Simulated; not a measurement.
# The cost of calculations on Be13Zn3Se16

The system is a periodic cell of composition Be13Zn3Se16. A run at the HSE06+SOC level (128 atoms, 1×1×1 k mesh) took 22 min, on one NVIDIA GB200 GPU and 8 threads of an Arm Neoverse V2.

Cell: 128 atoms, space group P1, edges of 14.777 Å, angles of 60°, 17.82 Å³ per atom. Single point with forces, populations and analysis of states, computed with an electronic-structure code. Settings: plane waves to 420 eV with PAW; a 1×1×1 k mesh; noncollinear spin. HSE06+SOC took 22 min on one NVIDIA GB200 GPU and 8 threads of an Arm Neoverse V2. Result: gap 3.30 eV, largest force 0.198 eV/Å.

Starting cell: 128 atoms, space group P1, edges of 14.778 Å, angles of 60°, 17.83 Å³ per atom. Relaxation of the atoms and part of the cell, run with an electronic-structure code. Further output: populations. Settings: plane waves to 420 eV with PAW; a 1×1×1 shifted k mesh; no spin polarisation. PBEsol took 7.8 s on one NVIDIA GB200 GPU and 8 threads of an Arm Neoverse V2. Result: relaxed volume 17.82 Å³/atom, gap 3.04 eV.

The HSE06+SOC run was launched with `dft run in.yaml --threads 8 --pin off --max-ram 118750MiB --runs-dir r --events-out ev --progress --plain --backend cuda --devices 0, --max-vram 170GiB`.

Each time is the wall time of a single run on a shared host, where other jobs can slow it. Other jobs may have used the GPU too. The times of the program are those of a development build of December 2026. With spin, its times can include a search for a lower state. Gaps are read on the k mesh, which can miss the band edges. Results belong to these settings; their convergence is not shown here.
